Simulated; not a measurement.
# HfH2OCl2F2: results and run times by method

HfH2OCl2F2 has 8 atoms, and is taken here as neutral and with spin multiplicity 1. A geometry optimisation at the B3LYP-D4/def2-SVP level (120 basis functions) needed 26 s, on 4 threads of an Arm Neoverse V1. Every run below took under a minute.

Neighbour distances at the start include: Hf–Cl 2.36 Å, Hf–F 1.91 Å, Hf–O 2.02 Å, Cl–H 1.34 Å. No bond of normal length joins HfHOClF2 and HCl, which come within 2.21 Å. Geometry optimisation, computed with an electronic-structure code. Settings: def2-SVP (120 functions); core potential. B3LYP-D4 took 26 s on 4 threads of an Arm Neoverse V1. Result: energy −1244.41563 hartree, dipole 3.56 D.

Neighbour distances at the start include: Hf–Cl 2.38 Å, Hf–F 1.91 to 1.96 Å, Hf–O 1.90 Å, Cl–H 1.32 Å. No bond of normal length joins HfHOClF2 and HCl, which come within 2.12 Å. Geometry optimisation, run with an electronic-structure code. Settings: def2-SVP (120 functions); core potential. HF took 25 s on 2 threads of an Arm Neoverse V1. Result: energy −1241.20766 hartree, dipole 3.35 D.

The B3LYP-D4 run was launched with `dft run input.yaml --threads 4 --pin off --max-ram 5120MiB --backend cpu --events-out ev --progress --plain --runs-dir out`.

Each time is the wall time of a single run on a host shared with other jobs, which makes it rough. The times of the program are those of a development build of December 2026. Unless noted, its times include a search for a lower state from other starts. Results belong to these settings; their convergence is not shown here.
